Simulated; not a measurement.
AlHSe at 11 levels of theory: results, times and hardware

AlHSe has 3 atoms, and is taken here as neutral and with spin multiplicity 5, which need not be its ground state. A run at the ωB97M-V/def2-QZVPP level (189 basis functions) took 1.7 min, on 1 thread of an Arm Neoverse V1.

Neighbour distances: Al–Se 2.35 Å, Al–H 1.61 Å. Single points, computed with an electronic-structure code. Settings: unrestricted.

Method    Basis                       Energy (hartree)  Correlation energy (hartree)  Dipole (D)  Wall time  Hardware                                            Notes
PBE       cc-pVDZ (50 functions)      −2643.87225       –                             –           5.5 s      1 thread, AMD EPYC 7R13 (Zen 3)
r²SCAN    cc-pVDZ (50 functions)      −2644.33517       –                             3.47        10 s       1 thread, AMD EPYC 7R13 (Zen 3)                     also forces
HF        cc-pVDZ (50 functions)      −2642.19213       –                             –           1.9 s      1 thread, AMD EPYC 7R13 (Zen 3)
B3LYP     cc-pVDZ (50 functions)      −2644.42238       –                             –           2.2 s      1 thread, AMD EPYC 7R13 (Zen 3)
HSE06     cc-pVDZ (50 functions)      −2643.97173       –                             –           6.0 s      1 thread, AMD EPYC 7R13 (Zen 3)
ωB97M-V   def2-QZVPP (189 functions)  −2644.29889       –                             –           1.7 min    1 thread, Arm Neoverse V1
B2PLYP    cc-pVDZ (50 functions)      −2643.81961       –                             –           2.5 s      1 thread, AMD EPYC 7R13 (Zen 3)                     19 frozen orbitals
RPA@PBE   cc-pVDZ (50 functions)      −2642.42497       −0.26908                      –           9.0 s      1 thread, AMD EPYC 7R13 (Zen 3)                     19 frozen orbitals
CCSD(T)   cc-pVDZ (50 functions)      −2642.34024       −0.14810                      –           9.5 s      1 thread, AMD EPYC 7R13 (Zen 3)                     19 frozen orbitals; also forces
CCSDT(Q)  cc-pVDZ (50 functions)      −2642.34139       −0.14926                      –           20 s       1 thread, AMD EPYC 7R13 (Zen 3)                     19 frozen orbitals
CCSDTQ    cc-pVDZ (50 functions)      −2642.34142       −0.14929                      –           72 s       1 × NVIDIA H100 + 2 threads, AMD EPYC 7R13 (Zen 3)  19 frozen orbitals

No ratio to PBE/cc-pVDZ is drawn for the higher levels, because of different hardware or settings or searches for a lower state. CCSDTQ/cc-pVDZ lies 1.18 millihartree below CCSD(T)/cc-pVDZ. A busy host probably lengthened the run of CCSDTQ/cc-pVDZ.

The ωB97M-V/def2-QZVPP run was launched with:
    dft run in.yaml --threads 1 --pin off --events-out ev --progress --plain --max-ram 2393MiB

Each time is the wall time of a single run on a host shared with other jobs, which makes it rough. Other jobs may have used the GPU too. The program was a development build of December 2026, and later builds may differ in speed. Unless noted, its times include a search for a lower state from other starts. The results hold for the settings shown, and need not be converged.
